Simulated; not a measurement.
# How long does CCSD(T) take for CH8N3V?

CH8N3V has 13 atoms, and is taken here as neutral and with spin multiplicity 1. A run at the CCSD(T)/def2-SVP level (127 basis functions) took 80 s, on 2 threads of an Arm Neoverse V2. Every run below took under five minutes.

Neighbour distances include: V–N 1.62 to 2.12 Å, V–C 1.78 Å, V–H 2.27 Å, N–H 1.02 Å. Single points, computed with an electronic-structure code. Hardware for each run: 2 threads of an Arm Neoverse V2.
- MP2 (def2-TZVPP, 300 functions; 9 frozen orbitals): 38 s; energy −1150.21481 hartree, correlation energy −1.51139 hartree
- CCSD(T) (def2-SVP, 127 functions; 9 frozen orbitals): 80 s; energy −1149.51954 hartree, correlation energy −1.20418 hartree

No ratio is drawn from the two times, since the runs differ in settings.

The CCSD(T)/def2-SVP run was launched with `dft run input.yaml --threads 2 --pin off --max-ram 6090MiB --events-out events.jsonl --progress --plain --runs-dir runs`.

Times are wall-clock times, each measured once on a host shared with other jobs, which makes it rough. The program was a development build of December 2026, and later builds may differ in speed. Unless noted, its times include a search for a lower state from other starts. The results hold for the settings shown, and need not be converged.
